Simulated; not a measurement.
# How long does CCSD(T) take for C2H7BSi?

C2H7BSi has 11 atoms, and is taken here as neutral and with spin multiplicity 1. A run at the CCSD(T)/def2-TZVPP level (233 basis functions) needed 9.8 min, on 2 threads of an Arm Neoverse V1. Every run below took under ten minutes.

Neighbour distances include: Si–C 1.91 Å, B–Si 2.18 Å, B–C 1.56 Å, Si–H 1.48 Å. Single points, run with an electronic-structure code. Each one ran with 2 threads of an Arm Neoverse V1.

| Method | Basis | Energy (hartree) | Correlation energy (hartree) | HOMO–LUMO gap (eV) | Dipole (D) | Wall time | Notes |
| --- | --- | --- | --- | --- | --- | --- | --- |
| LDA | def2-TZVPP (233 functions) | −392.57725 | – | 4.70 | – | 2.3 s |  |
| revPBE-D4 | def2-TZVPP (233 functions) | −394.72688 | – | 4.86 | – | 3.9 s |  |
| B97M-V | def2-TZVPP (233 functions) | −394.73938 | – | 5.39 | – | 18 s |  |
| r²SCAN-D4 | def2-TZVPP (233 functions) | −394.70200 | – | 5.39 | 0.91 | 9.1 s | also forces |
| CAM-B3LYP-D4 | def2-TZVPP (233 functions) | −394.73734 | – | 9.44 | – | 7.5 s |  |
| HSE06-D4 | def2-TZVPP (233 functions) | −394.52889 | – | 6.20 | – | 7.0 s |  |
| PBE0-D4 | def2-TZVPP (233 functions) | −394.54325 | – | 6.98 | – | 6.0 s |  |
| PBE-QIDH | def2-TZVPP (233 functions) | −394.43569 | – | – | – | 12 s | 8 frozen orbitals |
| MP2 | def2-QZVPP (451 functions) | −394.07475 | −0.60751 | – | – | 54 s | 8 frozen orbitals |
| RPA@PBE | def2-TZVPP (233 functions) | −394.41807 | −1.00833 | – | – | 11 s | 8 frozen orbitals |
| CCSD(T) | def2-TZVPP (233 functions) | −394.09655 | −0.64321 | – | – | 9.8 min | 8 frozen orbitals |

On like hardware and at like settings, PBE-QIDH/def2-TZVPP took about 5.3 times as long as LDA/def2-TZVPP, RPA@PBE/def2-TZVPP about 4.6 times and CCSD(T)/def2-TZVPP about 260 times. No ratio to LDA/def2-TZVPP is drawn for r²SCAN-D4/def2-TZVPP or MP2/def2-QZVPP, since the runs differ in settings.

The CCSD(T)/def2-TZVPP run was launched with `dft run in.yaml --threads 2 --pin off --events-out ev --progress --plain --max-ram 4352MiB`.

Each time is the wall time of a single run on a shared host, where other jobs can slow it. The times of the program are those of a development build of December 2026. Unless noted, its times include a search for a lower state from other starts. Results belong to these settings; their convergence is not shown here.
